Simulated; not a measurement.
# What PBE and MP2 cost for SiNH4F

SiNH4F has 7 atoms, and is taken here with a charge of +1 and with spin multiplicity 2. A run at the MP2/def2-TZVP level (123 basis functions) finished in 2.7 s, on 1 thread of an Arm Neoverse V1. Every run below took under a minute.

Neighbour distances: Si–F 1.59 Å, Si–N 1.85 Å, Si–H 1.48 Å, N–H 1.03 Å. Single points, computed with an electronic-structure code. Settings: def2-TZVP (123 functions); unrestricted. Hardware for each run: 1 thread of an Arm Neoverse V1.
- PBE: 3.9 s; energy −445.98764 hartree
- r²SCAN: 7.8 s; energy −446.20911 hartree
- HF: 2.0 s; energy −445.01713 hartree
- B3LYP: 4.5 s; energy −446.32993 hartree
- ωB97M-V: 16 s; energy −446.22776 hartree
- MP2 (7 frozen orbitals): 2.7 s; energy −445.54220 hartree, correlation energy −0.52507 hartree

No ratio to PBE is drawn for the higher levels, because of searches for a lower state.

The MP2 run was launched with `dft run input.yaml --threads 1 --pin off --max-ram 3480MiB --events-out events.jsonl --progress --plain --runs-dir runs`.

Times are wall-clock times, each measured once on a host shared with other jobs, which makes it rough. The times of the program are those of a development build of December 2026. Unless noted, its times include a search for a lower state from other starts. Results belong to these settings; their convergence is not shown here.
